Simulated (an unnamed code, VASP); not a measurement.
# Zr4Ge4S4: results and run times by method

The system is a slab of composition Zr4Ge4S4. A run at the r²SCAN level (12 atoms, 3×5×1 shifted k mesh) needed 19 min in VASP, with 1 MPI rank on an AMD EPYC (Zen 5).

Cell: 12 atoms, edges of 7.839, 3.803 and 15.696 Å, angles of 90°, 90° and 93.4°. Single point with forces, stress and fields on a grid, run with VASP 6.6.1. Settings: plane waves to 450 eV with PAW (Ge_d, S, Zr_sv); a 3×5×1 shifted k mesh; no spin polarisation. r²SCAN took 19 min with 1 MPI rank on an AMD EPYC (Zen 5). Result: gap 0.07 eV, largest force 3.418 eV/Å.

The forces show that the atoms are well away from equilibrium. The time of r²SCAN includes a first step with PBE, which took 6.0 min.

Another structure of this composition, at the start: 12 atoms, edges of 3.600, 3.600 and 29.070 Å, angles of 90°. Relaxation of the atoms, computed with the unnamed code. Further output: fields on a grid. Settings: plane waves to 420 eV with PAW; a 10×10×1 k mesh; no spin polarisation; PBEsol. Result: no gap.

Each step of the r²SCAN run was launched with `mpirun -np 1 vasp_std > vasp.out`.

Each time is the wall time of a single run on a host shared with other jobs, which makes it rough. Gaps lie between the cell's highest filled and lowest empty level on the k mesh. Results belong to these settings; their convergence is not shown here.
